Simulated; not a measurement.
C2H5AlO: results and run times by method

C2H5AlO (SMILES C[CH][Al+][OH]) has 9 atoms, and is taken here with a charge of +1 and with spin multiplicity 2. A run at the CCSD(T)/def2-SVP level (85 basis functions) needed 8.7 s, on 2 threads of an Arm Neoverse V1. Every run below took under ten seconds.

Neighbour distances include: Al–O 1.61 Å, Al–C 1.88 Å, C–C 1.48 Å, O–H 0.96 Å. Single points, run with an electronic-structure code. Settings: unrestricted. Each run used 2 threads of an Arm Neoverse V1.

Method   Basis                       Energy (hartree)  Correlation energy (hartree)  Wall time  Notes
MP2      def2-TZVPP (205 functions)  −395.86950        −0.60588                      4.2 s      8 frozen orbitals
CCSD(T)  def2-SVP (85 functions)     −395.53482        −0.53828                      8.7 s      8 frozen orbitals

No cost ratio is given, since the runs differ in settings.

Another geometry was used too. Neighbour distances include: Al–O 1.61 Å, Al–C 1.94 Å, C–C 1.47 Å, O–H 0.96 Å. Single point, computed with an electronic-structure code. Settings: def2-SVP (85 functions); unrestricted; no search from other starts. r²SCAN-D4 took 2.3 s on 2 threads of an Arm Neoverse V1. Result: energy −396.28729 hartree.

The CCSD(T)/def2-SVP run was launched with:
    dft run input.yaml --threads 2 --pin off --max-ram 4350MiB --events-out events.jsonl --progress --plain --runs-dir runs

Times are wall-clock times, each measured once on a host shared with other jobs, which makes it rough. The program was a development build of December 2026, and later builds may differ in speed. Unless noted, its times include a search for a lower state from other starts. Results belong to these settings; their convergence is not shown here.
